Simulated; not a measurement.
# How long does HSE06 take for La36O53Cl?

The system is a supercell of composition La36O53Cl with a charge of +1 per cell. A run at the HSE06 level (90 atoms, 1×1×1 k mesh) needed 31 s, on one NVIDIA H100 GPU and 4 threads of an AMD EPYC 7R13 (Zen 3), building on an earlier run. Every run below took under a minute.

Cell: 90 atoms, edges of 11.822, 11.822 and 12.376 Å, angles of 90°, 90° and 120°, 16.64 Å³ per atom. Single points with forces, run with an electronic-structure code. Settings: no spin polarisation. Hardware for each run: one NVIDIA H100 GPU and 4 threads of an AMD EPYC 7R13 (Zen 3).
- PBE (plane waves to 420 eV with PAW (an earlier set); 2×2×2 shifted mesh; started from an earlier run; also populations and analysis of states): 21 s; gap 3.88 eV, largest force 0.030 eV/Å
- r²SCAN (plane waves to 500 eV with PAW (an earlier set); 1×1×1 mesh): 6.7 s; gap 4.17 eV, largest force 0.047 eV/Å
- HSE06 (plane waves to 420 eV with PAW (an earlier set); 1×1×1 mesh; started from an earlier run; also populations and analysis of states): 31 s; gap 5.21 eV, largest force 0.196 eV/Å

No ratio to PBE is drawn for r²SCAN or HSE06, since the runs differ in settings.

Each time is the wall time of a single run on a shared host, where other jobs can slow it. Other jobs may have used the GPU too. The times of the program are those of a development build of December 2026. Gaps lie between the cell's highest filled and lowest empty level on the k mesh. Results belong to these settings; their convergence is not shown here.
